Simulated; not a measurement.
# CH2AlF2Li: results and run times by method

CH2AlF2Li has 7 atoms, and is taken here as neutral and with spin multiplicity 3, which need not be its ground state. A run at the PBE0/def2-TZVPD level (195 basis functions) took 6.9 s, on 2 threads of an Arm Neoverse V2.

Neighbour distances include: Al–F 1.66 to 1.76 Å, Al–C 1.86 Å, Li–Al 2.49 Å, Li–F 1.84 Å. Single point, run with an electronic-structure code. Settings: def2-TZVPD (195 functions); unrestricted. PBE0 took 6.9 s on 2 threads of an Arm Neoverse V2. Result: energy −488.74294 hartree.

Another geometry was used too. Neighbour distances include: Al–F 1.66 to 1.75 Å, Al–C 1.94 Å, Li–Al 2.60 Å, Li–F 1.96 Å. Single point, computed with an electronic-structure code. Settings: def2-SVP (79 functions); unrestricted; no search from other starts. r²SCAN-D4 took 2.1 s on 2 threads of an Arm Neoverse V2. Result: energy −488.58080 hartree.

The PBE0/def2-TZVPD run was launched with `dft run input.yaml --threads 2 --pin off --max-ram 4350MiB --events-out events.jsonl --progress --plain --runs-dir runs`.

Each time is the wall time of a single run on a shared host, where other jobs can slow it. The times of the program are those of a development build of December 2026. Unless noted, its times include a search for a lower state from other starts. The results hold for the settings shown, and need not be converged.
